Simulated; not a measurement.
C3H9S3Sm at 4 levels of theory: results, times and hardware

C3H9S3Sm has 16 atoms, and is taken here as neutral and with spin multiplicity 6, which need not be its ground state. A run at the MP2/def2-SVP level (219 basis functions) needed 42 s, on 4 threads of an Arm Neoverse V2, building on an earlier run. Every run below took under five minutes.

Neighbour distances include: Sm–S 2.66 to 2.68 Å, Sm–C 3.02 to 3.21 Å, C–S 1.84 Å, Sm–H 2.53 to 2.77 Å. Single points, run with an electronic-structure code. Settings: unrestricted; no search from other starts; core potential; started from an earlier run. Hardware for each run: 4 threads of an Arm Neoverse V2.

Method     Basis                      Energy (hartree)  Correlation energy (hartree)  Dipole (D)  Wall time  Notes
PBE-D4     def2-SVP (219 functions)   −1971.30507       –                             –           29 s
r²SCAN-D4  def2-TZVP (351 functions)  −1972.37551       –                             2.17        2.8 min    also forces
PBE0-D4    def2-SVP (219 functions)   −1971.33824       –                             –           66 s
MP2        def2-SVP (219 functions)   −1968.82320       −1.66161                      –           42 s       22 frozen orbitals

No ratio to PBE-D4/def2-SVP is drawn for r²SCAN-D4/def2-TZVP, PBE0-D4/def2-SVP or MP2/def2-SVP, because of different settings or a start from an earlier run. ⟨S²⟩ of the unrestricted determinant reaches 9.18, against 8.75 for a pure spin state.

The MP2/def2-SVP run was launched with:
    dft run in.yaml --threads 4 --pin off --events-out ev --progress --plain --max-ram 6963MiB

Each time is the wall time of a single run on a shared host, where other jobs can slow it. The times of the program are those of a development build of December 2026. The results hold for the settings shown, and need not be converged.
